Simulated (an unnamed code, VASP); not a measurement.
# PtS: results and run times by method

The system is a crystal of composition PtS. A relaxation of cell and atoms at the r²SCAN50 level (2 atoms, 4×4×4 k mesh) finished in 10 min in VASP, with 1 MPI rank on an Intel Xeon 6975P-C (Granite Rapids).

Starting cell: 2 atoms, space group Pm-3m, edges of 3.176 Å, angles of 90°, 16.01 Å³ per atom. Relaxations of cell and atoms, computed with VASP 6.6.1. Settings: plane waves to 600 eV with PAW (Pt, S); no spin polarisation. Each one ran with 1 MPI rank on an Intel Xeon 6975P-C (Granite Rapids).
- LAK (8×8×8 mesh): 76 s; relaxed volume 15.81 Å³/atom, no gap
- r²SCAN (8×8×8 mesh): 89 s; relaxed volume 15.07 Å³/atom, no gap
- r²SCAN50 (4×4×4 mesh; PRECFOCK = Fast): 10 min; relaxed volume 14.35 Å³/atom, no gap

No ratio to LAK is drawn for r²SCAN50, since the runs differ in settings. The time of r²SCAN50 includes a first step with PBE, which took 3.0 s.

The cell is the same as at the start above. Single points with forces and stress, run with the unnamed code. Settings: no spin polarisation.
- PBE (plane waves to 420 eV with PAW (an earlier set); 8×8×8 mesh): no gap, pressure −7.2 GPa
- r²SCAN+U (plane waves to 500 eV with PAW; 6×6×6 mesh; U = 7 eV on Pt): no gap, pressure −6.7 GPa

Each step of the r²SCAN50 run was launched with `mpirun -np 1 vasp_std > vasp.out`.

Each time is the wall time of a single run on a shared host, where other jobs can slow it. The 4×4×4 mesh is coarse, and a denser one would cost more. Results belong to these settings; their convergence is not shown here.
